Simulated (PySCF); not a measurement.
# The cost of calculations on C6H8FNO2

C6H8FNO2 (SMILES COc1c[nH]c(OC)c1F) has 18 atoms, and is taken here as neutral and with spin multiplicity 1. An NMR calculation at the PBE0/pcSseg-1 level (210 basis functions) finished in 31 s in PySCF, on 1 thread of an Arm Neoverse V1. Every run below took under a minute.

Neighbour distances include: C–F 1.35 Å, C–O 1.36 to 1.41 Å, C–N 1.36 to 1.38 Å, C–C 1.37 to 1.42 Å. NMR calculation, computed with PySCF 2.14.0 (with in-house routines). Settings: pcSseg-1 (210 functions); density fitting. PBE0 took 31 s on 1 thread of an Arm Neoverse V1. Result: mean C shielding 84.8 ppm, mean H shielding 27.30 ppm, HOMO–LUMO gap 6.78 eV.

Another geometry was used too. Neighbour distances include: C–F 1.35 Å, C–O 1.36 to 1.42 Å, C–N 1.36 to 1.38 Å, C–C 1.37 to 1.42 Å. NMR calculation, run with PySCF 2.14.0 (with in-house routines). Settings: cc-pVDZ (180 functions); density fitting. CAM-B3LYP took 35 s on 1 thread of an Arm Neoverse V1. Result: mean C shielding 99.6 ppm, mean H shielding 27.28 ppm, HOMO–LUMO gap 9.01 eV.

Times are wall-clock times, each measured once on a host shared with other jobs, which makes it rough. The results hold for the settings shown, and need not be converged.
